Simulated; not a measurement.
Timings for CH3AlGe: HF and r²SCAN

CH3AlGe (SMILES [CH2-][Al][GeH]) has 6 atoms, and is taken here with a charge of −1 and with spin multiplicity 2. A run at the r²SCAN-D4/def2-SVPD level (106 basis functions) took 3.3 s, on 2 threads of an Arm Neoverse V2. Every run below took under ten seconds.

Neighbour distances: Al–Ge 2.37 Å, Al–C 1.89 Å, Ge–H 1.75 Å, C–H 1.11 Å. Single points, computed with an electronic-structure code. Settings: unrestricted. Hardware for each run: 2 threads of an Arm Neoverse V2.

Method     Basis                      Energy (hartree)  Wall time  Notes
r²SCAN-D4  def2-SVPD (106 functions)  −2358.88634       3.3 s      no search from other starts
HF         STO-3G (35 functions)      −2329.56782       0.58 s

No cost ratio is given, since the runs differ in settings. ⟨S²⟩ of the unrestricted determinant reaches 1.12, against 0.75 for a pure spin state.

The r²SCAN-D4/def2-SVPD run was launched with:
    dft run input.yaml --threads 2 --pin off --max-ram 4350MiB --events-out events.jsonl --progress --plain --runs-dir runs

Times are wall-clock times, each measured once on a host shared with other jobs, which makes it rough. The program was a development build of December 2026, and later builds may differ in speed. Unless noted, its times include a search for a lower state from other starts. Results belong to these settings; their convergence is not shown here.
